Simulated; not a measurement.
Timings for C2H6AlI: PBE, CCSD(T) and more

C2H6AlI (SMILES [AlH2][CH2]CI) has 10 atoms, and is taken here as neutral and with spin multiplicity 1. A run at the CCSD(T)/def2-TZVPP level (238 basis functions) finished in 3.0 min, on 4 threads of an Arm Neoverse V1.

Neighbour distances include: C–I 2.18 Å, Al–C 1.97 Å, C–C 1.50 Å, Al–H 1.59 Å. Single points, computed with an electronic-structure code. Settings: core potential. Hardware for each run: 4 threads of an Arm Neoverse V1.

Method     Basis                       Energy (hartree)  Correlation energy (hartree)  HOMO–LUMO gap (eV)  Dipole (D)  Wall time  Notes
PBE-D4     def2-TZVPP (238 functions)  −619.71852        –                             3.43                1.97        3.2 s      also forces
r²SCAN-D4  def2-TZVPP (238 functions)  −620.01700        –                             4.02                2.14        5.5 s      also forces
B3LYP-D4   def2-TZVPP (238 functions)  −620.11841        –                             4.87                2.02        4.9 s      also forces
PBE0-D4    def2-TZVPP (238 functions)  −619.78248        –                             5.33                –           3.2 s
ωB97X-V    def2-TZVPP (238 functions)  −619.90481        –                             9.50                –           9.0 s
B2PLYP     def2-TZVPP (238 functions)  −619.61607        –                             –                   –           6.5 s      11 frozen orbitals
MP2        def2-QZVPP (446 functions)  −618.96997        −1.13086                      –                   –           21 s       11 frozen orbitals
CCSD(T)    def2-TZVPP (238 functions)  −618.79490        −0.96798                      –                   –           3.0 min    11 frozen orbitals

With matching settings and hardware, r²SCAN-D4/def2-TZVPP took about 1.7 times as long as PBE-D4/def2-TZVPP, and B3LYP-D4/def2-TZVPP about 1.5 times. No ratio to PBE-D4/def2-TZVPP is drawn for the other higher levels, since the runs differ in settings.

The CCSD(T)/def2-TZVPP run was launched with:
    dft run in.yaml --threads 4 --pin off --events-out ev --progress --plain --max-ram 10444MiB

Each time is the wall time of a single run on a shared host, where other jobs can slow it. The program was a development build of December 2026, and later builds may differ in speed. Unless noted, its times include a search for a lower state from other starts. Results belong to these settings; their convergence is not shown here.
